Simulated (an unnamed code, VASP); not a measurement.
# The cost of calculations on TiH2SO6

The system is a periodic cell of composition TiH2SO6. A run at the r²SCAN level (40 atoms, 5×3×3 k mesh) finished in 21 min in VASP, with 4 MPI ranks on an Intel Xeon Platinum 8375C (Ice Lake).

Starting cell: 40 atoms, space group P2_12_12_1, edges of 5.133, 8.614 and 9.818 Å, angles of 90°, 10.85 Å³ per atom. Relaxation of the atoms, computed with the unnamed code. Further output: populations and field gradients. Settings: plane waves to 420 eV with PAW; a 5×3×3 k mesh; no spin polarisation; PBE. Result: gap 2.70 eV.

Cell: 40 atoms, space group P2_12_12_1, edges of 5.133, 8.614 and 9.818 Å, angles of 90°, 10.85 Å³ per atom. Single point with forces, stress and field gradients, computed with VASP 6.6.1. Settings: plane waves to 580 eV with PAW (H, O, S, Ti_sv); a 5×3×3 k mesh; no spin polarisation. r²SCAN took 21 min with 4 MPI ranks on an Intel Xeon Platinum 8375C (Ice Lake). Result: gap 3.07 eV, pressure −3.4 GPa, largest force 0.920 eV/Å.

The forces show that the atoms are well away from equilibrium. The time of r²SCAN includes a first step with PBE, which took 6.5 min.

Each step of the r²SCAN run was launched with `mpirun -np 4 vasp_std > vasp.out`.

Times are wall-clock times, each measured once on a shared host, where other jobs can slow it. Gaps are read on the k mesh, which can miss the band edges. Results belong to these settings; their convergence is not shown here.
